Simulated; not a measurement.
Timings for ScW2: PBE and r²SCAN

The system is a crystal of composition ScW2. A run at the r²SCAN level (6 atoms, 10×10×4 k mesh) took 19 s, on 1 thread of an Intel Xeon 6975P-C (Granite Rapids).

Starting cell: 6 atoms, space group P4/nmm, edges of 3.200, 3.200 and 9.900 Å, angles of 90°, 16.90 Å³ per atom. Relaxation of cell and atoms, computed with an electronic-structure code. Settings: plane waves to 420 eV with PAW; a 5×5×2 k mesh; no spin polarisation. PBE took 15 s on 1 thread of an Intel Xeon 6975P-C (Granite Rapids). Result: relaxed volume 18.48 Å³/atom, no gap.

Another cell: 6 atoms, space group P4/nmm, edges of 3.206, 3.206 and 10.805 Å, angles of 90°, 18.51 Å³ per atom. Single point with forces and stress, run with an electronic-structure code. Settings: plane waves to 500 eV with PAW; a 10×10×4 k mesh; no spin polarisation. r²SCAN took 19 s on 1 thread of an Intel Xeon 6975P-C (Granite Rapids). Result: no gap, pressure −2.3 GPa, largest force 0.222 eV/Å.

The r²SCAN run was launched with:
    dft run input.yaml --threads 1 --pin off --max-ram 2560MiB --backend cpu --events-out ev --progress --plain --runs-dir out

Each time is the wall time of a single run on a shared host, where other jobs can slow it. The program was a development build of December 2026, and later builds may differ in speed. The results hold for the settings shown, and need not be converged.
